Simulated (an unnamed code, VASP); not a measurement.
# Timings for Mg2C36O8: HSE06 and more

The system is a slab of composition Mg2C36O8. A run at the HSE06 level (46 atoms, 3×3×1 k mesh) took 4.8 min in the unnamed code, on 4 threads of an Intel Xeon Platinum 8259CL (Cascade Lake).

Cell: 46 atoms, edges of 5.044, 5.044 and 25.184 Å, angles of 90°. Single points, computed with the unnamed code. Settings: no spin polarisation. Each run used 4 threads of an Intel Xeon Platinum 8259CL (Cascade Lake).
- r²SCAN (plane waves to 500 eV with PAW; 4×4×1 mesh): 78 s; no gap
- HSE06 (plane waves to 420 eV with PAW; 3×3×1 mesh): 4.8 min; gap 0.20 eV

No ratio is drawn from the two times, since the runs differ in settings.

The cell is the same as above. Single point with forces and stress, computed with VASP 6.6.1. Settings: plane waves to 520 eV with PAW (C, Mg, O); a 4×4×1 k mesh; no spin polarisation. PBE result: gap 0.06 eV, largest force 0.088 eV/Å.

The HSE06 run was launched with `dft run input.yaml --threads 4 --pin off --max-ram 11776MiB --backend cpu --events-out ev --progress --plain --runs-dir out`.

Times are wall-clock times, each measured once on a host shared with other jobs, which makes it rough. The times of the unnamed code are those of a development build of December 2026. Gaps lie between the cell's highest filled and lowest empty level on the k mesh. Results belong to these settings; their convergence is not shown here.
